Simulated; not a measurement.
# Timings for Si2NH4: PBE, CCSD(T) and more

Si2NH4 (SMILES N1[SiH+][SiH2]1) has 7 atoms, and is taken here with a charge of +1 and with spin multiplicity 1. A run at the CCSD(T)/def2-TZVPP level (171 basis functions) took 14 s, on 2 threads of an Arm Neoverse V2. Every run below took under a minute.

Neighbour distances: Si–Si 2.24 Å, Si–N 1.66 to 1.78 Å, Si–H 1.47 to 1.48 Å, N–H 1.01 Å. Single points, computed with an electronic-structure code. Settings: def2-TZVPP (171 functions). Each one ran with 2 threads of an Arm Neoverse V2.

| Method | Energy (hartree) | Correlation energy (hartree) | HOMO–LUMO gap (eV) | Wall time | Notes |
| --- | --- | --- | --- | --- | --- |
| PBE-D4 | −635.52549 | – | – | 1.3 s |  |
| r²SCAN-D4 | −635.80218 | – | – | 2.6 s |  |
| B3LYP-D4 | −635.93744 | – | – | 1.9 s |  |
| PBE0-D4 | −635.58073 | – | 5.94 | 1.9 s |  |
| ωB97M-V | −635.82240 | – | – | 6.0 s |  |
| CCSD(T) | −634.88486 | −0.47104 | – | 14 s | 11 frozen orbitals |

With matching settings and hardware, r²SCAN-D4 took about 2.0 times as long as PBE-D4, ωB97M-V about 4.6 times and CCSD(T) about 10 times.

The CCSD(T) run was launched with `dft run in.yaml --threads 2 --pin off --events-out ev --progress --plain --max-ram 4352MiB`.

Times are wall-clock times, each measured once on a host shared with other jobs, which makes it rough. The times of the program are those of a development build of December 2026. Unless noted, its times include a search for a lower state from other starts. The results hold for the settings shown, and need not be converged.
